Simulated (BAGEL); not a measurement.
# GeSiH5F: results and run times by method

GeSiH5F (SMILES F[SiH2][GeH3]) has 8 atoms, and is taken here as neutral and with spin multiplicity 1. A run at the B3LYP/cc-pVDZ level (84 basis functions) finished in 9.3 s in BAGEL, on 1 thread of an Arm Neoverse V1. Every run below took under ten seconds.

Neighbour distances: Ge–Si 2.38 Å, Si–F 1.61 Å, Ge–H 1.54 Å, Si–H 1.49 Å. Single points, computed with BAGEL 1.2.2. Settings: cc-pVDZ (84 functions); density fitting with qzvpp-jkfit. Each run used 1 thread of an Arm Neoverse V1.

| Method | Energy (hartree) | HOMO–LUMO gap (eV) | Dipole (D) | Wall time |
| --- | --- | --- | --- | --- |
| HF | −2466.66065 | 14.08 | 1.49 | 2.0 s |
| B3LYP | −2469.41841 | 7.63 | 1.20 | 9.3 s |
| PBE0 | −2468.86586 | 8.03 | 1.25 | 9.6 s |

No ratio to HF is drawn for B3LYP or PBE0, because of a very short run.

The B3LYP run was launched with `BAGEL_NUM_THREADS=1 BAGEL dft.json > dft.out`.

Each time is the wall time of a single run on a host shared with other jobs, which makes it rough. Results belong to these settings; their convergence is not shown here.
